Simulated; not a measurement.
# Timings for C2H3CaP: PBE0 and CCSD(T)

C2H3CaP has 7 atoms, and is taken here as neutral and with spin multiplicity 1. A run at the CCSD(T)/def2-TZVP level (153 basis functions) needed 31 s, on 2 threads of an Arm Neoverse V1. Every run below took under a minute.

Neighbour distances include: Ca–P 2.94 Å, Ca–C 2.53 to 2.68 Å, C–P 1.61 Å, C–C 1.36 Å. Single points, computed with an electronic-structure code. Hardware for each run: 2 threads of an Arm Neoverse V1.

| Method | Basis | Energy (hartree) | Correlation energy (hartree) | HOMO–LUMO gap (eV) | Dipole (D) | Wall time | Notes |
| --- | --- | --- | --- | --- | --- | --- | --- |
| PBE0 | def2-TZVPD (180 functions) | −1096.54120 | – | 4.26 | 1.07 | 6.0 s | also forces |
| CCSD(T) | def2-TZVP (153 functions) | −1095.70636 | −0.74479 | – | – | 31 s | 12 frozen orbitals |

No cost ratio is given, since the runs differ in settings.

The CCSD(T)/def2-TZVP run was launched with `dft run input.yaml --threads 2 --pin off --max-ram 4350MiB --events-out events.jsonl --progress --plain --runs-dir runs`.

Each time is the wall time of a single run on a host shared with other jobs, which makes it rough. The program was a development build of December 2026, and later builds may differ in speed. Unless noted, its times include a search for a lower state from other starts. The results hold for the settings shown, and need not be converged.
